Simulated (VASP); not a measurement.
# Timings for La3Zr: PBE and r²SCAN

The system is a crystal of composition La3Zr. A run at the r²SCAN level (4 atoms, 9×9×9 k mesh) needed 6.8 min in VASP, with 1 MPI rank on an Intel Xeon. Every run below took under ten minutes.

Cell: 4 atoms, space group Pm-3m, edges of 5.073 Å, angles of 90°, 32.63 Å³ per atom. Single points, computed with VASP 6.6.1. Settings: no spin polarisation.

| Method | Basis | k mesh | Gap (eV) | Pressure (GPa) | Wall time | Hardware | Notes |
| --- | --- | --- | --- | --- | --- | --- | --- |
| PBE | PAW (La, Zr_sv), 500 eV | 5×5×5 | none | 0.1 | 40 s | 1 MPI rank, Intel Xeon Platinum 8481C (Sapphire Rapids) | also fields on a grid |
| r²SCAN | PAW (La, Zr_sv), 550 eV | 9×9×9 | none | −0.1 | 6.8 min | 1 MPI rank, Intel Xeon |  |

No ratio is drawn from the two times, since the runs differ in hardware and settings. The time of r²SCAN includes a first step with PBE, which took 1.8 min.

Each step of the r²SCAN run was launched with `mpirun -np 1 vasp_std > vasp.out`.

Times are wall-clock times, each measured once on a shared host, where other jobs can slow it. Results belong to these settings; their convergence is not shown here.
